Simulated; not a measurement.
# The cost of calculations on Ca3As

The system is a crystal of composition Ca3As. A run at the r²SCAN level (4 atoms, 10×10×10 k mesh) took 2.7 min, on 1 thread of an AMD EPYC (Zen 3). Every run below took under ten minutes.

Cell: 4 atoms, space group Immm, edges of 7.171 Å, angles of 146.2°, 132.6° and 59.4°, 37.38 Å³ per atom. Single points with forces and stress, computed with an electronic-structure code. Settings: a 10×10×10 k mesh; no spin polarisation. Hardware for each run: 1 thread of an AMD EPYC (Zen 3).

| Method | Basis | Gap (eV) | Pressure (GPa) | Largest force (eV/Å) | Wall time | Notes |
| --- | --- | --- | --- | --- | --- | --- |
| PBE | PAW, 420 eV | none | 0.0 | 0.001 | 6.9 min | also bands on a path, DOS, Bader charges, populations and fields on a grid |
| r²SCAN | PAW, 500 eV | none | −0.1 | 0.100 | 2.7 min |  |

No ratio is drawn from the two times, since the runs differ in settings.

The r²SCAN run was launched with `dft run input.yaml --threads 1 --pin off --max-ram 2560MiB --backend cpu --events-out ev --progress --plain --runs-dir out`.

Times are wall-clock times, each measured once on a host shared with other jobs, which makes it rough. The program was a development build of December 2026, and later builds may differ in speed. Results belong to these settings; their convergence is not shown here.
